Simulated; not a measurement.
# Si72CN95H at 3 levels of theory: results, times and hardware

The system is a supercell of composition Si72CN95H. A run at the HSE06 level (169 atoms, 1×1×1 k mesh) finished in 5.7 min, on 8 threads of an Arm Neoverse V2, building on an earlier run. Every run below took under ten minutes.

Cell: 169 atoms, edges of 13.273, 13.273 and 11.705 Å, angles of 90°, 90° and 120°, 10.57 Å³ per atom. Single points with forces, computed with an electronic-structure code. Settings: a 1×1×1 k mesh; no spin polarisation. Hardware for each run: 8 threads of an Arm Neoverse V2.

| Method | Basis | Gap (eV) | Largest force (eV/Å) | Wall time | Notes |
| --- | --- | --- | --- | --- | --- |
| PBE | PAW (an earlier set), 420 eV | 4.28 | 0.011 | 15 s | started from an earlier run |
| r²SCAN | PAW (an earlier set), 500 eV | 4.92 | 0.328 | 36 s |  |
| HSE06 | PAW (an earlier set), 420 eV | 5.73 | 0.285 | 5.7 min | started from an earlier run; also populations and analysis of states |

No ratio to PBE is drawn for r²SCAN or HSE06, since the runs differ in settings. From PBE to HSE06 the gap goes from 4.28 to 5.73 eV.

The HSE06 run was launched with `dft run input.yaml --threads 8 --pin off --max-ram 19783MiB --backend cpu --events-out ev --progress --plain --runs-dir out`.

Times are wall-clock times, each measured once on a host shared with other jobs, which makes it rough. The times of the program are those of a development build of December 2026. Gaps lie between the cell's highest filled and lowest empty level on the k mesh. Results belong to these settings; their convergence is not shown here.
